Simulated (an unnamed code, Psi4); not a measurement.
# The cost of calculations on SiHOClF

SiHOClF has 5 atoms, and is taken here as neutral and with spin multiplicity 2.

Neighbour distances: Si–Cl 2.06 Å, Si–F 1.63 Å, Si–O 1.65 Å, O–H 0.97 Å. Single points, computed with the unnamed code. Settings: def2-SVP (69 functions); unrestricted. Each one ran with 1 thread of an Arm Neoverse V1.

| Method | Energy (hartree) | Correlation energy (hartree) | Wall time | Notes |
| --- | --- | --- | --- | --- |
| PBE | −924.57833 | – | 2.2 s |  |
| r²SCAN | −924.96006 | – | 6.3 s |  |
| HF | −923.05264 | – | 0.77 s |  |
| B3LYP | −925.11565 | – | 2.9 s |  |
| CAM-B3LYP | −925.05780 | – | 3.6 s |  |
| PBE0-D4 | −924.64512 | – | 2.9 s |  |
| B2PLYP | −924.67822 | – | 3.6 s | 12 frozen orbitals |
| MP2 | −923.62975 | −0.57711 | 0.83 s | 12 frozen orbitals |
| RPA@PBE | −923.89359 | −0.88421 | 3.3 s | 12 frozen orbitals |
| CCSD(T) | −923.66320 | −0.61056 | 7.8 s | 12 frozen orbitals |

No ratio to PBE is drawn for the higher levels, because of different settings or searches for a lower state. MP2 gives 95 % of the correlation energy of CCSD(T).

Another geometry was used too. Neighbour distances: Si–Cl 2.04 Å, Si–F 1.60 Å, Si–O 1.63 Å, O–H 0.96 Å. Single points, computed with Psi4 1.11. Settings: unrestricted.

| Method | Basis | Energy (hartree) | Dipole (D) | Notes |
| --- | --- | --- | --- | --- |
| RPBE | 6-31+G* (86 functions) | −925.33959 | 2.25 | density fitting; Cartesian functions |
| revPBE0 | cc-pVTZ-F12 (248 functions) | −925.39434 | 2.00 | density fitting with cc-pvtz-jkfit; also forces |
| B2PLYP | def2-TZVP (142 functions) | −925.23646 | – | 12 frozen orbitals; density fitting for correlation |

No ratio to RPBE/6-31+G* is drawn for revPBE0/cc-pVTZ-F12 or B2PLYP/def2-TZVP, since the runs differ in hardware or settings.

The B2PLYP/def2-TZVP run was launched with `python clfhosi_ase.py`.

Each time is the wall time of a single run on a shared host, where other jobs can slow it. The times of the unnamed code are those of a development build of December 2026. Unless noted, its times include a search for a lower state from other starts. The results hold for the settings shown, and need not be converged.
